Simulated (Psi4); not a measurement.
# The cost of calculations on C2HNS

C2HNS has 5 atoms, and is taken here with a charge of +1 and with spin multiplicity 2. A run at the B3LYP/6-31G* level (66 basis functions) needed 24 s in Psi4, on 1 thread of an AMD EPYC 7R13 (Zen 3). Every run below took under five minutes.

Neighbour distances: C–S 1.62 Å, C–N 1.15 Å, C–C 1.40 Å, C–H 1.09 Å. Single points, computed with Psi4 1.11. Settings: unrestricted.

| Method | Basis | Energy (hartree) | Wall time | Hardware | Notes |
| --- | --- | --- | --- | --- | --- |
| PBE | 6-311+G** (102 functions) | −529.05492 | 63 s | 1 thread, AMD EPYC 7R43 (Zen 3) | also forces |
| revPBE | 6-311+G** (102 functions) | −529.28233 | 43 s | 1 thread, AMD EPYC 7R43 (Zen 3) |  |
| TPSS | 6-311+G** (102 functions) | −529.42823 | 2.1 min | 1 thread, AMD EPYC 7R43 (Zen 3) |  |
| r²SCAN | 6-311+G** (102 functions) | −529.27418 | 1.9 min | 1 thread, AMD EPYC 7R43 (Zen 3) |  |
| B3LYP | 6-31G* (66 functions) | −529.33442 | 24 s | 1 thread, AMD EPYC 7R13 (Zen 3) | Cartesian functions; also forces |

At the same numerical settings on the same kind of machine, TPSS/6-311+G** took about 2.9 times as long as revPBE/6-311+G**. No ratio to revPBE/6-311+G** is drawn for r²SCAN/6-311+G** or B3LYP/6-31G*, since the runs differ in hardware or settings.

The B3LYP/6-31G* run was launched with `python job.py`.

Times are wall-clock times, each measured once on a shared host, where other jobs can slow it. Results belong to these settings; their convergence is not shown here.
